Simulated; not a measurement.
How long does SC-NEVPT2 take for CGeSi?

CGeSi has 3 atoms, and is taken here as neutral and with spin multiplicity 1. A run at the SC-NEVPT2(4,5)/cc-pVDZ level (59 basis functions) took 14 s, on 1 thread of an Arm Neoverse V2.

Neighbour distances: Ge–Si 2.28 Å, Si–C 1.69 Å. Single points, run with an electronic-structure code. Settings: cc-pVDZ (59 functions). Each run used 1 thread of an Arm Neoverse V2.

Method          Energy (hartree)  Correlation energy (hartree)  Dipole (D)  Wall time  Notes
PBE             −2403.84635       –                             –           17 s       unrestricted
B97M-V          −2403.88226       –                             –           59 s       unrestricted
r²SCAN          −2404.28386       –                             3.84        65 s       unrestricted; also forces
HF              −2401.93074       –                             –           9.5 s      unrestricted
B3LYP           −2404.40848       –                             –           12 s       unrestricted
BHLYP           −2404.29282       –                             –           21 s       unrestricted
PBE0            −2403.90928       –                             3.99        21 s       unrestricted; also forces
B2PLYP          −2403.75718       –                             –           30 s       20 frozen orbitals; unrestricted
MP2             −2402.15093       −0.28196                      –           1.6 s      20 frozen orbitals; no search from other starts; also forces
RPA@PBE         −2402.34930       −0.51138                      –           21 s       20 frozen orbitals; unrestricted
SC-NEVPT2(4,5)  −2402.18225       –                             –           14 s       frozen core

No ratio to PBE is drawn for the higher levels, because of different settings or searches for a lower state. ⟨S²⟩ of the unrestricted determinant reaches 1.65, against 0.00 for a pure spin state.

The SC-NEVPT2(4,5) run was launched with:
    dft run in.yaml --threads 1 --pin off --events-out ev --progress --plain --max-ram 2393MiB

Times are wall-clock times, each measured once on a shared host, where other jobs can slow it. The times of the program are those of a development build of December 2026. Unless noted, its times include a search for a lower state from other starts. The results hold for the settings shown, and need not be converged.
